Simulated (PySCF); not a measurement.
# What PBE and PBE0 cost for C4H5FOSi

C4H5FOSi (SMILES O=C1CC=C(F)[SiH2]1) has 12 atoms, and is taken here as neutral and with spin multiplicity 1. An NMR calculation at the PBE0/pcSseg-1 level (151 basis functions) took 15 s in PySCF, on 1 thread of an Arm Neoverse V1. Every run below took under a minute.

Neighbour distances include: Si–C 1.88 to 1.95 Å, C–F 1.33 Å, C–O 1.20 Å, C–C 1.34 to 1.53 Å. NMR calculations, computed with PySCF 2.14.0 (with in-house routines). Settings: pcSseg-1 (151 functions); density fitting. Hardware for each run: 1 thread of an Arm Neoverse V1.

| Method | Mean C shielding (ppm) | Mean H shielding (ppm) | HOMO–LUMO gap (eV) | Wall time |
| --- | --- | --- | --- | --- |
| BP86 | 30.1 | 27.04 | 2.91 | 21 s |
| PBE | 30.4 | 26.97 | 2.89 | 22 s |
| B97-2 | 36.6 | 27.21 | 5.06 | 15 s |
| PBE0 | 34.2 | 27.05 | 5.39 | 15 s |
| ωB97X-D | 33.8 | 27.21 | 9.10 | 19 s |

On like hardware and at like settings, PBE0 took about 0.67 times as long as PBE. A ratio under one can come from fewer iterations or a quieter host.

Each time is the wall time of a single run on a shared host, where other jobs can slow it. The results hold for the settings shown, and need not be converged.
